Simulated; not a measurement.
# How long does CCSDTQ take for GeSiNH?

GeSiNH has 4 atoms, and is taken here as neutral and with spin multiplicity 3, which need not be its ground state. A run at the CCSDTQ/STO-3G level (33 basis functions) needed 60 s, on 1 thread of an Arm Neoverse V2.

Neighbour distances: Ge–Si 2.27 Å, Si–N 1.66 Å, Ge–H 1.82 Å, Si–H 1.69 Å. Single points, run with an electronic-structure code. Hardware for each run: 1 thread of an Arm Neoverse V2.

| Method | Basis | Energy (hartree) | Correlation energy (hartree) | Dipole (D) | Wall time | Notes |
| --- | --- | --- | --- | --- | --- | --- |
| LDA | cc-pVDZ (64 functions) | −2416.90589 | – | – | 2.6 s | unrestricted |
| PBE | cc-pVDZ (64 functions) | −2421.15527 | – | – | 5.5 s | unrestricted |
| r²SCAN | cc-pVDZ (64 functions) | −2421.60831 | – | 2.86 | 12 s | unrestricted; also forces |
| HF | cc-pVDZ (64 functions) | −2419.17378 | – | – | 5.5 s | unrestricted |
| B3LYP | cc-pVDZ (64 functions) | −2421.73457 | – | – | 4.0 s | unrestricted |
| r²SCANh | cc-pVDZ (64 functions) | −2421.59269 | – | – | 8.5 s | unrestricted |
| ωB97M-V | cc-pVDZ (64 functions) | −2421.51540 | – | 3.13 | 21 s | unrestricted; also forces |
| B2PLYP | cc-pVDZ (64 functions) | −2421.07127 | – | – | 7.0 s | 20 frozen orbitals; unrestricted |
| MP2 | cc-pVDZ (64 functions) | −2419.46910 | −0.32189 | – | 10 s | 15 frozen orbitals; restricted open-shell |
| RPA@PBE | cc-pVDZ (64 functions) | −2419.64520 | −0.53901 | – | 8.5 s | 20 frozen orbitals; unrestricted |
| CCSD(T) | cc-pVDZ (64 functions) | −2419.50732 | −0.36011 | – | 36 s | 20 frozen orbitals; restricted open-shell; also forces |
| CCSDT(Q) | cc-pVDZ (64 functions) | −2419.51183 | −0.33805 | – | 1.7 min | 20 frozen orbitals; unrestricted |
| CCSDTQ | STO-3G (33 functions) | −2391.63802 | −0.18530 | – | 60 s | 20 frozen orbitals; restricted open-shell |

No ratio to PBE/cc-pVDZ is drawn for the higher levels, because of different settings or searches for a lower state. ⟨S²⟩ of the unrestricted determinant reaches 2.48, against 2.00 for a pure spin state. The T1 diagnostic reaches 0.070, so coupled cluster is less dependable here than usual.

The CCSDTQ/STO-3G run was launched with `dft run in.yaml --threads 1 --pin off --events-out ev --progress --plain --max-ram 2393MiB`.

Each time is the wall time of a single run on a shared host, where other jobs can slow it. The times of the program are those of a development build of December 2026. Unless noted, its times include a search for a lower state from other starts. Results belong to these settings; their convergence is not shown here.
